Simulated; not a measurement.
# Timings for Ge5Si3C8: PBEsol and HSE06

The system is a periodic cell of composition Ge5Si3C8. A run at the HSE06 level (128 atoms, 1×1×1 k mesh) took 46 s, on one NVIDIA GB200 GPU and 8 threads of an Arm Neoverse V2.

Cell: 128 atoms, space group P1, edges of 12.689 Å, angles of 60°, 11.29 Å³ per atom. Single point with forces, populations and analysis of states, run with an electronic-structure code. Settings: plane waves to 420 eV with PAW; a 1×1×1 k mesh; no spin polarisation. HSE06 took 46 s on one NVIDIA GB200 GPU and 8 threads of an Arm Neoverse V2. Result: gap 2.34 eV, largest force 0.162 eV/Å.

Starting cell: 128 atoms, space group P1, edges of 12.688 Å, angles of 60°, 11.28 Å³ per atom. Relaxation of the atoms and part of the cell, computed with an electronic-structure code. Further output: populations. Settings: plane waves to 420 eV with PAW; a 1×1×1 shifted k mesh; no spin polarisation. PBEsol took 5.3 s on one NVIDIA GB200 GPU and 8 threads of an Arm Neoverse V2. Result: relaxed volume 11.29 Å³/atom, gap 2.38 eV.

The HSE06 run was launched with `dft run in.yaml --threads 8 --pin off --max-ram 118750MiB --runs-dir r --events-out ev --progress --plain --backend cuda --devices 0, --max-vram 170GiB`.

Each time is the wall time of a single run on a host shared with other jobs, which makes it rough. Other jobs may have used the GPU too. The times of the program are those of a development build of December 2026. Gaps are read on the k mesh, which can miss the band edges. The results hold for the settings shown, and need not be converged.
